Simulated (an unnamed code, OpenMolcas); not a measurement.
# What LDA and CCSD(T) cost for AlPH4O

AlPH4O (SMILES [AlH2][O]P) has 7 atoms, and is taken here as neutral and with spin multiplicity 1. A run at the CCSD(T)/def2-TZVPP level (171 basis functions) took 21 s in the unnamed code, on 2 threads of an Intel Xeon Platinum 8259CL (Cascade Lake).

Neighbour distances: P–O 1.62 Å, Al–O 1.69 Å, P–H 1.43 Å, Al–H 1.58 Å. Single points, run with the unnamed code. Each one ran with 2 threads of an Intel Xeon Platinum 8259CL (Cascade Lake).

| Method | Basis | Energy (hartree) | Correlation energy (hartree) | HOMO–LUMO gap (eV) | Dipole (D) | Wall time | Notes |
| --- | --- | --- | --- | --- | --- | --- | --- |
| LDA | def2-TZVPP (171 functions) | −658.61119 | – | 3.62 | – | 1.1 s |  |
| BLYP-D4 | def2-TZVPP (171 functions) | −661.49843 | – | 3.74 | – | 1.9 s |  |
| B97M-V | def2-TZVPP (171 functions) | −661.33804 | – | 4.17 | – | 7.0 s |  |
| r²SCAN-D4 | def2-TZVPP (171 functions) | −661.40804 | – | 4.32 | 0.90 | 3.8 s | also forces |
| HSE06-D4 | def2-TZVPP (171 functions) | −661.15602 | – | 4.91 | – | 2.8 s |  |
| PBE0-D4 | def2-TZVPP (171 functions) | −661.17310 | – | 5.68 | – | 2.4 s |  |
| r²SCAN0-D4 | def2-TZVPP (171 functions) | −661.38793 | – | 6.05 | – | 4.1 s |  |
| PBE-QIDH | def2-TZVPP (171 functions) | −660.98733 | – | – | – | 4.3 s | 11 frozen orbitals |
| MP2 | def2-QZVPP (317 functions) | −660.48194 | −0.50730 | – | – | 14 s | 11 frozen orbitals |
| RPA@PBE | def2-TZVPP (171 functions) | −660.72609 | −0.81924 | – | – | 3.9 s | 11 frozen orbitals |
| CCSD(T) | def2-TZVPP (171 functions) | −660.47613 | −0.52352 | – | – | 21 s | 11 frozen orbitals |

With matching settings and hardware, PBE-QIDH/def2-TZVPP took about 3.7 times as long as LDA/def2-TZVPP, RPA@PBE/def2-TZVPP about 3.4 times and CCSD(T)/def2-TZVPP about 18 times. No ratio to LDA/def2-TZVPP is drawn for r²SCAN-D4/def2-TZVPP or MP2/def2-QZVPP, since the runs differ in settings.

Another geometry was used too. Neighbour distances: P–O 1.67 Å, Al–O 1.66 Å, P–H 1.41 Å, Al–H 1.53 Å. Single points with forces, computed with OpenMolcas 26.06. Each run used 1 thread of an Arm Neoverse N1.

| Method | Basis | Energy (hartree) | HOMO–LUMO gap (eV) | Dipole (D) |
| --- | --- | --- | --- | --- |
| BP86 | 6-311G** (94 functions) | −661.52317 | 4.26 | 0.66 |
| HF | def2-SVP (70 functions) | −659.64169 | 11.90 | 0.62 |
| PBE0 | def2-SVP (70 functions) | −660.85944 | 6.21 | 0.71 |

The CCSD(T)/def2-TZVPP run was launched with `dft run in.yaml --threads 2 --pin off --events-out ev --progress --plain --max-ram 4352MiB`.

Each time is the wall time of a single run on a shared host, where other jobs can slow it. The times of the unnamed code are those of a development build of December 2026. Unless noted, its times include a search for a lower state from other starts. The results hold for the settings shown, and need not be converged.
